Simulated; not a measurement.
# What PBE and CCSD(T) cost for BiH2F

BiH2F has 4 atoms, and is taken here with a charge of +1 and with spin multiplicity 2. A run at the CCSD(T)/def2-TZVPP level (109 basis functions) took 35 s, on 2 threads of an Arm Neoverse V1, building on an earlier run.

Neighbour distances: Bi–F 2.05 Å, Bi–H 1.82 Å. Single points, run with an electronic-structure code. Settings: unrestricted; core potential. Each one ran with 2 threads of an Arm Neoverse V1.
- PBE-D4 (def2-TZVP, 93 functions; no search from other starts; started from an earlier run): 1.2 s; energy −315.28232 hartree
- r²SCAN-D4 (def2-TZVP, 93 functions; no search from other starts; started from an earlier run): 3.0 s; energy −315.40142 hartree
- PBE0-D4 (def2-TZVP, 93 functions): 1.9 s; energy −315.24177 hartree
- CCSD(T) (def2-TZVPP, 109 functions; 5 frozen orbitals; no search from other starts; started from an earlier run): 35 s; energy −314.50498 hartree, correlation energy −0.67737 hartree

No ratio to PBE-D4/def2-TZVP is drawn for r²SCAN-D4/def2-TZVP, PBE0-D4/def2-TZVP or CCSD(T)/def2-TZVPP, because of different settings or a start from an earlier run.

The CCSD(T)/def2-TZVPP run was launched with `dft run in.yaml --threads 2 --pin off --events-out ev --progress --plain --max-ram 4352MiB`.

Each time is the wall time of a single run on a host shared with other jobs, which makes it rough. The times of the program are those of a development build of December 2026. Unless noted, its times include a search for a lower state from other starts. Results belong to these settings; their convergence is not shown here.
